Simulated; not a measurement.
# How long does CCSD(T) take for CH3F3HfSe?

CH3F3HfSe has 9 atoms, and is taken here as neutral and with spin multiplicity 3, which need not be its ground state. A run at the CCSD(T)/def2-SVP level (135 basis functions) needed 4.7 min, on 2 threads of an Intel Xeon Platinum 8488C (Sapphire Rapids). Every run below took under five minutes.

Neighbour distances: Hf–Se 2.81 Å, Hf–F 1.91 to 1.92 Å, Hf–C 2.31 Å, C–H 1.10 to 1.11 Å. Single points, run with an electronic-structure code. Settings: unrestricted; core potential. Each one ran with 2 threads of an Intel Xeon Platinum 8488C (Sapphire Rapids).
- MP2 (def2-TZVPP, 270 functions; 13 frozen orbitals): 77 s; energy −2787.14025 hartree, correlation energy −1.49125 hartree
- CCSD(T) (def2-SVP, 135 functions; 13 frozen orbitals): 4.7 min; energy −2786.09674 hartree, correlation energy −1.18837 hartree

No ratio is drawn from the two times, since the runs differ in settings.

The CCSD(T)/def2-SVP run was launched with `dft run input.yaml --threads 2 --pin off --max-ram 6090MiB --events-out events.jsonl --progress --plain --runs-dir runs`.

Times are wall-clock times, each measured once on a host shared with other jobs, which makes it rough. The times of the program are those of a development build of December 2026. Unless noted, its times include a search for a lower state from other starts. Results belong to these settings; their convergence is not shown here.
